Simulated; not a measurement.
# Timings for C5H6AlN: HF and r²SCAN

C5H6AlN (SMILES C#C[CH](C#N)[AlH][CH3]) has 13 atoms, and is taken here as neutral and with spin multiplicity 1. A run at the r²SCAN-D4/def2-SVP level (132 basis functions) needed 0.92 s, on 2 threads of an AMD EPYC 9R45 (Zen 5). Every run below took under ten seconds.

Neighbour distances include: Al–C 1.98 to 2.05 Å, C–N 1.15 Å, C–C 1.20 to 1.45 Å, Al–H 1.54 Å. Single points, computed with an electronic-structure code. Each one ran with 2 threads of an AMD EPYC 9R45 (Zen 5).
- r²SCAN-D4 (def2-SVP, 132 functions; no search from other starts): 0.92 s; energy −490.78338 hartree, HOMO–LUMO gap 4.31 eV
- HF (STO-3G, 45 functions): 0.12 s; energy −483.18332 hartree

No cost ratio is given, since the runs differ in settings.

The r²SCAN-D4/def2-SVP run was launched with `dft run input.yaml --threads 2 --pin off --max-ram 5220MiB --events-out events.jsonl --progress --plain --runs-dir runs`.

Each time is the wall time of a single run on a host shared with other jobs, which makes it rough. The times of the program are those of a development build of December 2026. Unless noted, its times include a search for a lower state from other starts. The results hold for the settings shown, and need not be converged.
